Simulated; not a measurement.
# What PBE and HSE06 cost for LiCl

The system is a crystal of composition LiCl. A run at the HSE06 level (2 atoms, 6×6×4 k mesh) needed 4.2 min, on 1 thread of an Arm Neoverse V1. Every run below took under five minutes.

Cell: 2 atoms, space group P4/mmm, edges of 3.433, 3.433 and 5.286 Å, angles of 90°, 31.14 Å³ per atom. Single points, run with an electronic-structure code. Settings: plane waves to 420 eV with PAW; no spin polarisation. Each run used 1 thread of an Arm Neoverse V1.

| Method | k mesh | Gap (eV) | Pressure (GPa) | Wall time | Notes |
| --- | --- | --- | --- | --- | --- |
| PBE | 8×8×4 | 4.84 | – | 2.1 s | started from an earlier run; also analysis of states |
| HSE06 | 6×6×4 | 6.01 | −0.2 | 4.2 min | also forces, stress, bands on a path, DOS, populations and fields on a grid |

No cost ratio is given, since the runs differ in settings.

The HSE06 run was launched with `dft run input.yaml --threads 1 --pin off --max-ram 2048MiB --backend cpu --events-out ev --progress --plain --runs-dir out`.

Each time is the wall time of a single run on a shared host, where other jobs can slow it. The times of the program are those of a development build of December 2026. Gaps are read on the k mesh, which can miss the band edges. Results belong to these settings; their convergence is not shown here.
